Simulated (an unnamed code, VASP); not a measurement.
K2CeBr6: PBE and r²SCAN

The system is a crystal of composition K2CeBr6. A relaxation of cell and atoms at the r²SCAN level (9 atoms, 4×4×4 k mesh) took 2.1 min in the unnamed code, on 2 threads of an Arm Neoverse V1, building on an earlier run.

Starting cell: 9 atoms, space group Fm-3m, edges of 7.412 Å, angles of 60°, 31.99 Å³ per atom. Relaxation of cell and atoms, run with the unnamed code. Further output: DOS, Bader charges, populations and fields on a grid. Settings: plane waves to 500 eV with PAW; a 4×4×4 k mesh; no spin polarisation; started from an earlier run. r²SCAN took 2.1 min on 2 threads of an Arm Neoverse V1. Result: relaxed volume 36.08 Å³/atom, gap 1.43 eV.

Another cell: 9 atoms, space group Fm-3m, edges of 7.807 Å, angles of 60°, 37.38 Å³ per atom. Single point with fields on a grid, run with VASP 6.6.1. Settings: plane waves to 500 eV with PAW (Br, Ce, K_sv); a 4×4×4 k mesh; no spin polarisation; PBE+U (U = 4.05 eV on Ce). Result: gap 1.73 eV, pressure 0.8 GPa.

The r²SCAN run was launched with:
    dft run input.yaml --threads 2 --pin off --max-ram 2560MiB --backend cpu --events-out ev --progress --plain --runs-dir out

Times are wall-clock times, each measured once on a shared host, where other jobs can slow it. The times of the unnamed code are those of a development build of December 2026. Gaps are read on the k mesh, which can miss the band edges. The results hold for the settings shown, and need not be converged.
